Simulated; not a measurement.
# How long does r²SCAN take for MoMn2B4?

The system is a crystal of composition MoMn2B4. A run at the r²SCAN level (7 atoms, 18×18×18 k mesh) finished in 5.7 min, on 4 threads of an AMD EPYC 7R43 (Zen 3). Every run below took under ten minutes.

Cell: 7 atoms, space group Immm, edges of 6.775 Å, angles of 154.3°, 153.7° and 37.1°, 8.51 Å³ per atom. Single points with forces, stress, bands on a path, DOS, Bader charges and populations, computed with an electronic-structure code. Settings: an 18×18×18 k mesh; spin-polarised. Each one ran with 4 threads of an AMD EPYC 7R43 (Zen 3).
- LDA (plane waves to 420 eV with PAW; also fields on a grid): 2.7 min; no gap, pressure −14.4 GPa, largest force 0.166 eV/Å, net moment 3.37 μB
- PBE (plane waves to 420 eV with PAW; started from an earlier run; also fields on a grid): 2.5 min; no gap, pressure 0.0 GPa, largest force 0.005 eV/Å, net moment 3.47 μB
- r²SCAN (plane waves to 500 eV with PAW): 5.7 min; no gap, pressure 0.1 GPa, largest force 0.273 eV/Å, net moment 4.16 μB

No ratio to PBE is drawn for r²SCAN, since the runs differ in settings.

The r²SCAN run was launched with `dft run input.yaml --threads 4 --pin off --max-ram 8192MiB --backend cpu --events-out ev --progress --plain --runs-dir out`.

Each time is the wall time of a single run on a shared host, where other jobs can slow it. The program was a development build of December 2026, and later builds may differ in speed. With spin, its times can include a search for a lower state. Some runs may not have reached the lowest state. The results hold for the settings shown, and need not be converged.
